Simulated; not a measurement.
# Timings for Ta3Al2: PBE and r²SCAN

The system is a crystal of composition Ta3Al2. A run at the r²SCAN level (5 atoms, 12×12×12 k mesh) needed 51 s, on 1 thread of an Arm Neoverse V1.

Cell: 5 atoms, space group I4/mmm, edges of 7.633 Å, angles of 153.9°, 153.9° and 37.3°, 17.21 Å³ per atom. Single points with forces and stress, run with an electronic-structure code. Settings: a 12×12×12 k mesh; no spin polarisation. Hardware for each run: 1 thread of an Arm Neoverse V1.

| Method | Basis | Gap (eV) | Pressure (GPa) | Largest force (eV/Å) | Wall time | Notes |
| --- | --- | --- | --- | --- | --- | --- |
| PBE | PAW, 420 eV | none | 0.0 | 0.001 | 2.4 min | also bands on a path, DOS, Bader charges, populations and fields on a grid |
| r²SCAN | PAW, 500 eV | none | −2.5 | 0.013 | 51 s |  |

No ratio is drawn from the two times, since the runs differ in settings.

The r²SCAN run was launched with `dft run input.yaml --threads 1 --pin off --max-ram 2560MiB --backend cpu --events-out ev --progress --plain --runs-dir out`.

Each time is the wall time of a single run on a host shared with other jobs, which makes it rough. The times of the program are those of a development build of December 2026. Results belong to these settings; their convergence is not shown here.
